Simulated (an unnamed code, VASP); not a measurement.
# KTlCl3: results and run times by method

The system is a crystal of composition KTlCl3. A relaxation of cell and atoms at the r²SCAN+rVV10 level (10 atoms, 6×6×2 k mesh) took 2.4 min in the unnamed code, on 4 threads of an Arm Neoverse V2.

Starting cell: 10 atoms, space group Cmcm, edges of 6.707, 6.707 and 10.429 Å, angles of 90°, 90° and 143.3°, 28.04 Å³ per atom. Relaxation of cell and atoms, run with the unnamed code. Settings: plane waves to 500 eV with PAW; a 6×6×2 k mesh; no spin polarisation. r²SCAN+rVV10 took 2.4 min on 4 threads of an Arm Neoverse V2. Result: relaxed volume 27.78 Å³/atom, no gap.

The cell is the same as at the start above. Single point with forces and stress, computed with VASP 6.6.1. Settings: plane waves to 500 eV with PAW (Cl, K_sv, Tl_d); a 6×6×2 k mesh; no spin polarisation; PBEsol. Result: no gap, pressure −0.1 GPa.

The r²SCAN+rVV10 run was launched with `dft run input.yaml --threads 4 --pin off --max-ram 4608MiB --backend cpu --events-out ev --progress --plain --runs-dir out`.

Times are wall-clock times, each measured once on a shared host, where other jobs can slow it. The unnamed code was a development build of December 2026, and later builds may differ in speed. The results hold for the settings shown, and need not be converged.
